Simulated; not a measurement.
# The cost of calculations on C5H7F3

C5H7F3 (SMILES FC(F)(F)C1CCC1) has 15 atoms, and is taken here as neutral and with spin multiplicity 1. A run at the CCSD(T)/def2-SVP level (147 basis functions) finished in 52 s, on 4 threads of an Arm Neoverse V1. Every run below took under a minute.

Neighbour distances: C–F 1.35 Å, C–C 1.50 to 1.55 Å, C–H 1.10 Å. Single points, run with an electronic-structure code. Each run used 4 threads of an Arm Neoverse V1.

| Method | Basis | Energy (hartree) | Correlation energy (hartree) | Wall time | Notes |
| --- | --- | --- | --- | --- | --- |
| MP2 | def2-TZVPP (346 functions) | −493.50489 | −1.57673 | 10 s | 8 frozen orbitals |
| CCSD(T) | def2-SVP (147 functions) | −492.66896 | −1.32489 | 52 s | 8 frozen orbitals |

No cost ratio is given, since the runs differ in settings.

Another geometry was used too. Neighbour distances: C–F 1.34 Å, C–C 1.51 to 1.54 Å, C–H 1.09 Å. Single point, computed with an electronic-structure code. Settings: def2-SVP (147 functions); no search from other starts. r²SCAN-D4 took 2.2 s on 4 threads of an Arm Neoverse V1. Result: energy −493.65357 hartree.

The CCSD(T)/def2-SVP run was launched with `dft run input.yaml --threads 4 --pin off --max-ram 7830MiB --events-out events.jsonl --progress --plain --runs-dir runs`.

Each time is the wall time of a single run on a shared host, where other jobs can slow it. The times of the program are those of a development build of December 2026. Unless noted, its times include a search for a lower state from other starts. Results belong to these settings; their convergence is not shown here.
